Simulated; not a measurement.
# SiSe2: results and run times by method

SiSe2 has 3 atoms, and is taken here as neutral and with spin multiplicity 1. A run at the CCSD(T)/def2-TZVPP level (138 basis functions) took 3.8 s, on 4 threads of an Arm Neoverse V1, building on an earlier run. Every run below took under ten seconds.

Neighbour distances: Si–Se 2.07 Å. Single points, computed with an electronic-structure code. Settings: no search from other starts. Hardware for each run: 4 threads of an Arm Neoverse V1.

| Method | Basis | Energy (hartree) | Correlation energy (hartree) | HOMO–LUMO gap (eV) | Wall time | Notes |
| --- | --- | --- | --- | --- | --- | --- |
| LDA | def2-TZVP (133 functions) | −5084.68629 | – | 3.22 | 0.55 s | started from an earlier run |
| revPBE-D4 | def2-TZVP (133 functions) | −5092.22290 | – | 3.34 | 0.90 s | started from an earlier run |
| r²SCAN-D4 | def2-TZVP (133 functions) | −5092.62155 | – | 3.75 | 2.1 s | started from an earlier run |
| HF | 6-31G (67 functions) | −5087.87307 | – | 9.84 | 0.40 s |  |
| CAM-B3LYP-D4 | def2-TZVP (133 functions) | −5092.91231 | – | 7.31 | 1.6 s | started from an earlier run |
| PBE0-D4 | def2-TZVP (133 functions) | −5091.98012 | – | 5.15 | 1.4 s | started from an earlier run |
| r²SCAN0-D4 | def2-TZVP (133 functions) | −5092.59706 | – | 5.41 | 2.8 s | started from an earlier run |
| MP2 | def2-TZVP (133 functions) | −5089.30962 | −0.62750 | – | 1.2 s | 23 frozen orbitals; started from an earlier run |
| RPA@PBE | def2-TZVP (133 functions) | −5089.57703 | −0.94662 | – | 1.6 s | 23 frozen orbitals; started from an earlier run |
| CCSD(T) | def2-TZVPP (138 functions) | −5089.34806 | −0.66582 | – | 3.8 s | 23 frozen orbitals; started from an earlier run |

No ratio to LDA/def2-TZVP is drawn for the higher levels, because of different settings or a start from an earlier run.

The CCSD(T)/def2-TZVPP run was launched with `dft run in.yaml --threads 4 --pin off --events-out ev --progress --plain --max-ram 3916MiB`.

Times are wall-clock times, each measured once on a shared host, where other jobs can slow it. The times of the program are those of a development build of December 2026. The results hold for the settings shown, and need not be converged.
